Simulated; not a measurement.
# CH17NSi9: results and run times by method

CH17NSi9 has 28 atoms, and is taken here as neutral and with spin multiplicity 1. A run at the CCSD(T)/def2-TZVP level (450 basis functions) finished in 38 s, on one NVIDIA H100 GPU and 4 threads of an AMD EPYC 7R13 (Zen 3). Every run below took under a minute.

Neighbour distances include: Si–Si 2.34 to 2.36 Å, Si–N 1.86 Å, C–N 1.46 Å, Si–H 1.50 Å. No bond of normal length joins CH16NSi9 and H, which come within 1.46 Å. The geometry comes from a search for a transition state. Single points, computed with an electronic-structure code. Hardware for each run: one NVIDIA H100 GPU and 4 threads of an AMD EPYC 7R13 (Zen 3).

| Method | Basis | Energy (hartree) | Dipole (D) | Wall time | Notes |
| --- | --- | --- | --- | --- | --- |
| LDA | def2-TZVPP | −2697.36324 | 4.01 | 5.3 s | also forces |
| PBE-D4 | def2-TZVPP | −2707.24321 | 4.06 | 6.2 s | also forces |
| B97M-V | def2-TZVPP | −2708.00532 | 4.25 | 8.2 s | also forces |
| r²SCAN-D4 | def2-TZVPP | −2708.38711 | 4.10 | 6.5 s | also forces |
| B3LYP-D4 | def2-TZVPP | −2708.90433 | 4.01 | 5.6 s | also forces |
| PBE0-D4 | def2-TZVPP | −2707.50421 | 4.02 | 8.9 s | also forces |
| ωB97M-V | def2-TZVPP | −2708.38298 | 3.99 | 9.7 s | also forces |
| PBE-QIDH | def2-TZVPP | −2706.66600 | – | 8.2 s |  |
| MP2 | def2-TZVPP | −2704.19854 | – | 5.4 s |  |
| CCSD(T) | def2-TZVP (450 functions) | −2704.36494 | – | 38 s |  |

No ratio to PBE-D4/def2-TZVPP is drawn for the higher levels, because of different settings or a GPU on a shared host.

Each time is the wall time of a single run on a shared host, where other jobs can slow it. Other jobs may have used the GPU too. The times of the program are those of a development build of December 2026. Unless noted, its times include a search for a lower state from other starts. Results belong to these settings; their convergence is not shown here.
